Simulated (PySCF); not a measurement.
How long does TPSS take for PmF2?

PmF2 has 3 atoms, and is taken here with a charge of +1 and with spin multiplicity 1. A run at the TPSS level (61 basis functions) took 2.5 s in PySCF, on 2 threads of an Arm Neoverse V1, building on an earlier run. Every run below took under ten seconds.

Neighbour distances: Pm–F 1.98 Å. Single points with forces, computed with PySCF 2.14.0. Settings: Pm lcecp-1-SVP with ECP50, F def2-SVP (61 functions); density fitting; 4 f electrons in the core, outside the multiplicity; started from an earlier run. Each run used 2 threads of an Arm Neoverse V1.

Method  Energy (hartree)  HOMO–LUMO gap (eV)  Wall time
revPBE  −233.52541        5.61                2.2 s
TPSS    −233.56950        5.93                2.5 s

No ratio is drawn from the two times, because of a start from an earlier run.

The TPSS run was launched with:
    OMP_NUM_THREADS=2 python run.py

Times are wall-clock times, each measured once on a shared host, where other jobs can slow it. The results hold for the settings shown, and need not be converged.
